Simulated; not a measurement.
# GePNH6O: results and run times by method

GePNH6O (SMILES N[PH](=O)[GeH3]) has 10 atoms, and is taken here as neutral and with spin multiplicity 1. A run at the r²SCAN-D4/def2-SVP level (108 basis functions) took 2.3 s, on 2 threads of an Arm Neoverse V1. Every run below took under ten seconds.

Neighbour distances include: Ge–P 2.30 Å, P–O 1.46 Å, P–N 1.67 Å, Ge–H 1.49 to 1.50 Å. Single points, run with an electronic-structure code. Each one ran with 2 threads of an Arm Neoverse V1.

| Method | Basis | Energy (hartree) | Wall time | Notes |
| --- | --- | --- | --- | --- |
| r²SCAN-D4 | def2-SVP (108 functions) | −2551.37301 | 2.3 s | no search from other starts |
| HF | STO-3G (43 functions) | −2519.62468 | 0.26 s |  |

No cost ratio is given, since the runs differ in settings.

The r²SCAN-D4/def2-SVP run was launched with `dft run input.yaml --threads 2 --pin off --max-ram 4350MiB --events-out events.jsonl --progress --plain --runs-dir runs`.

Each time is the wall time of a single run on a shared host, where other jobs can slow it. The program was a development build of December 2026, and later builds may differ in speed. Unless noted, its times include a search for a lower state from other starts. Results belong to these settings; their convergence is not shown here.
